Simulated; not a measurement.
# Timings for Li10F10: PBE, PBE0 and more

Li10F10 has 20 atoms, and is taken here with a charge of −1 and with spin multiplicity 2. A run at the PBE0-D4/def2-SVP level (230 basis functions) took 38 s, on 4 threads of an Arm Neoverse V2. Every run below took under five minutes.

Neighbour distances: Li–F 1.81 to 2.00 Å, Li–Li 2.41 to 2.72 Å. Single points, computed with an electronic-structure code. Settings: unrestricted; no search from other starts. Hardware for each run: 4 threads of an Arm Neoverse V2.

| Method | Basis | Energy (hartree) | Wall time | Notes |
| --- | --- | --- | --- | --- |
| PBE-D4 | def2-SVP (230 functions) | −1073.07736 | 26 s | started from an earlier run |
| B97 | cc-pVDZ (280 functions) | −1074.83104 | 3.2 min |  |
| PBE0-D4 | def2-SVP (230 functions) | −1073.11628 | 38 s |  |

No ratio to PBE-D4/def2-SVP is drawn for B97/cc-pVDZ or PBE0-D4/def2-SVP, since the runs differ in settings. The highest filled level lies above zero in at least one run, where the extra charge is then held only by the finite basis.

The PBE0-D4/def2-SVP run was launched with `dft run in.yaml --threads 4 --pin off --events-out ev --progress --plain --max-ram 6963MiB`.

Each time is the wall time of a single run on a shared host, where other jobs can slow it. The times of the program are those of a development build of December 2026. Results belong to these settings; their convergence is not shown here.
